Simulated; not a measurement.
# CHB2: results and run times by method

CHB2 (SMILES [B+]=[B-]=[CH]) has 4 atoms, and is taken here as neutral and with spin multiplicity 2. A run at the r²SCAN-D4/def2-SVP level (47 basis functions) took 0.64 s, on 2 threads of an Intel Xeon Platinum 8375C (Ice Lake). Every run below took under ten seconds.

Neighbour distances: B–C 1.35 Å, B–B 1.49 Å, C–H 1.06 Å. Single points, computed with an electronic-structure code. Settings: unrestricted. Hardware for each run: 2 threads of an Intel Xeon Platinum 8375C (Ice Lake).

| Method | Basis | Energy (hartree) | Wall time | Notes |
| --- | --- | --- | --- | --- |
| r²SCAN-D4 | def2-SVP (47 functions) | −88.03666 | 0.64 s | no search from other starts |
| HF | STO-3G (16 functions) | −86.47142 | 0.22 s |  |

No ratio is drawn from the two times, since the runs differ in settings. ⟨S²⟩ of the unrestricted determinant reaches 2.13, against 0.75 for a pure spin state.

The r²SCAN-D4/def2-SVP run was launched with `dft run input.yaml --threads 2 --pin off --max-ram 4350MiB --events-out events.jsonl --progress --plain --runs-dir runs`.

Times are wall-clock times, each measured once on a shared host, where other jobs can slow it. The times of the program are those of a development build of December 2026. Unless noted, its times include a search for a lower state from other starts. The results hold for the settings shown, and need not be converged.
